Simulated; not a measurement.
# C3H5FO at 2 levels of theory: results, times and hardware

C3H5FO (SMILES CC1(F)CO1) has 10 atoms, and is taken here as neutral and with spin multiplicity 3, which need not be its ground state. A run at the PBE0-DH/cc-pVTZ-DK level (220 basis functions) needed 40 s, on 4 threads of an Arm Neoverse V1.

Neighbour distances: C–F 1.36 Å, C–O 1.38 to 1.44 Å, C–C 1.45 to 1.49 Å, C–H 1.09 Å. Single point, computed with an electronic-structure code. Settings: cc-pVTZ-DK (220 functions); unrestricted. PBE0-DH (5 frozen orbitals) took 40 s on 4 threads of an Arm Neoverse V1. Result: energy −292.04026 hartree.

Another geometry was used too. Neighbour distances: C–F 1.37 Å, C–O 1.37 to 1.41 Å, C–C 1.46 to 1.50 Å, C–H 1.08 to 1.09 Å. Single point, computed with an electronic-structure code. Settings: def2-SVP (95 functions); unrestricted; no search from other starts. r²SCAN-D4 took 5.4 s on 2 threads of an Intel Xeon at 2.5 GHz (Skylake/Cascade Lake). Result: energy −291.68721 hartree.

The PBE0-DH/cc-pVTZ-DK run was launched with `dft run in.yaml --threads 4 --pin off --events-out ev --progress --plain --max-ram 10444MiB`.

Each time is the wall time of a single run on a shared host, where other jobs can slow it. The program was a development build of December 2026, and later builds may differ in speed. Unless noted, its times include a search for a lower state from other starts. The results hold for the settings shown, and need not be converged.
